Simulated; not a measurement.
# Timings for C5H13BO: r²SCAN, CCSD(T) and more

C5H13BO (SMILES CCOBC(C)C) has 20 atoms, and is taken here as neutral and with spin multiplicity 1. A run at the CCSD(T)/def2-SVP level (163 basis functions) took 61 s, on 4 threads of an Arm Neoverse V1. Every run below took under five minutes.

Neighbour distances include: C–O 1.43 Å, B–O 1.36 Å, C–C 1.52 to 1.54 Å, B–C 1.58 Å. Single points, run with an electronic-structure code. Each run used 4 threads of an Arm Neoverse V1.

| Method | Basis | Energy (hartree) | Correlation energy (hartree) | Wall time | Notes |
| --- | --- | --- | --- | --- | --- |
| MP2 | def2-TZVPP (399 functions) | −297.83098 | −1.21763 | 12 s | 7 frozen orbitals |
| CCSD(T) | def2-SVP (163 functions) | −297.39453 | −1.10946 | 61 s | 7 frozen orbitals |

No cost ratio is given, since the runs differ in settings.

Another geometry was used too. Neighbour distances include: C–O 1.41 Å, B–O 1.33 Å, C–C 1.52 to 1.54 Å, B–C 1.60 Å. Single point, run with an electronic-structure code. Settings: def2-SVP (163 functions); no search from other starts. r²SCAN-D4 took 2.3 s on 4 threads of an Arm Neoverse V1. Result: energy −298.06897 hartree.

The CCSD(T)/def2-SVP run was launched with `dft run input.yaml --threads 4 --pin off --max-ram 7830MiB --events-out events.jsonl --progress --plain --runs-dir runs`.

Times are wall-clock times, each measured once on a host shared with other jobs, which makes it rough. The program was a development build of December 2026, and later builds may differ in speed. Unless noted, its times include a search for a lower state from other starts. The results hold for the settings shown, and need not be converged.
